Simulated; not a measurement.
# C4H4ClFO: results and run times by method

C4H4ClFO (SMILES O=CC(F)=CCCl) has 11 atoms, and is taken here as neutral and with spin multiplicity 1. A run at the r²SCAN-D4/def2-SVP level (122 basis functions) needed 1.9 s, on 2 threads of an Intel Xeon at 2.7 GHz. Every run below took under ten seconds.

Neighbour distances include: C–Cl 1.80 Å, C–F 1.35 Å, C–O 1.20 Å, C–C 1.34 to 1.48 Å. Single points, computed with an electronic-structure code. Each one ran with 2 threads of an Intel Xeon at 2.7 GHz.

| Method | Basis | Energy (hartree) | Wall time | Notes |
| --- | --- | --- | --- | --- |
| r²SCAN-D4 | def2-SVP (122 functions) | −789.46717 | 1.9 s | no search from other starts |
| HF | STO-3G (43 functions) | −778.34085 | 0.32 s |  |

No ratio is drawn from the two times, since the runs differ in settings.

The r²SCAN-D4/def2-SVP run was launched with `dft run input.yaml --threads 2 --pin off --max-ram 4350MiB --events-out events.jsonl --progress --plain --runs-dir runs`.

Times are wall-clock times, each measured once on a host shared with other jobs, which makes it rough. The program was a development build of December 2026, and later builds may differ in speed. Unless noted, its times include a search for a lower state from other starts. The results hold for the settings shown, and need not be converged.
